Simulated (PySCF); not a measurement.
# How long does PBE0 take for C2H6FInS?

C2H6FInS (SMILES C[CH2][In]([F])[SH]) has 11 atoms, and is taken here as neutral and with spin multiplicity 1. A run at the PBE0/def2-SVP level (116 basis functions) took 1.7 min in PySCF, on 1 thread of an Intel Xeon at 2.7 GHz. Every run below took under ten minutes.

Neighbour distances include: In–S 2.38 Å, In–F 1.96 Å, In–C 2.15 Å, C–C 1.52 Å. Single points, run with PySCF 2.14.0. Each run used 1 thread of an Intel Xeon at 2.7 GHz.

| Method | Basis | Energy (hartree) | Correlation energy (hartree) | HOMO–LUMO gap (eV) | Dipole (D) | Wall time | Notes |
| --- | --- | --- | --- | --- | --- | --- | --- |
| BP86 | def2-TZVP (216 functions) | −768.30438 | – | 4.32 | 4.40 | 7.0 min | core potential; also forces |
| HF | def2-SVP (116 functions) | −765.19859 | – | 11.93 | 4.80 | 37 s | core potential; also forces |
| PBE0 | def2-SVP (116 functions) | −767.45133 | – | 6.49 | 4.54 | 1.7 min | core potential; also forces |
| ωB97X | def2-SVP (116 functions) | −767.77797 | – | 10.72 | 4.51 | 98 s | core potential; also forces |
| MP2 | 3-21G (83 functions) | −6288.46778 | −0.39552 | – | – | 14 s | 26 frozen orbitals; also forces |
| CCSD | 3-21G (83 functions) | −6288.50724 | −0.43498 | – | – | 9.9 s | 26 frozen orbitals |

On like hardware and at like settings, PBE0/def2-SVP took about 2.7 times as long as HF/def2-SVP. No ratio to HF/def2-SVP is drawn for MP2/3-21G or CCSD/3-21G, since the runs differ in settings. MP2/3-21G gives 91 % of the correlation energy of CCSD/3-21G.

The PBE0/def2-SVP run was launched with `OMP_NUM_THREADS=1 python input.py`.

Each time is the wall time of a single run on a shared host, where other jobs can slow it. Results belong to these settings; their convergence is not shown here.
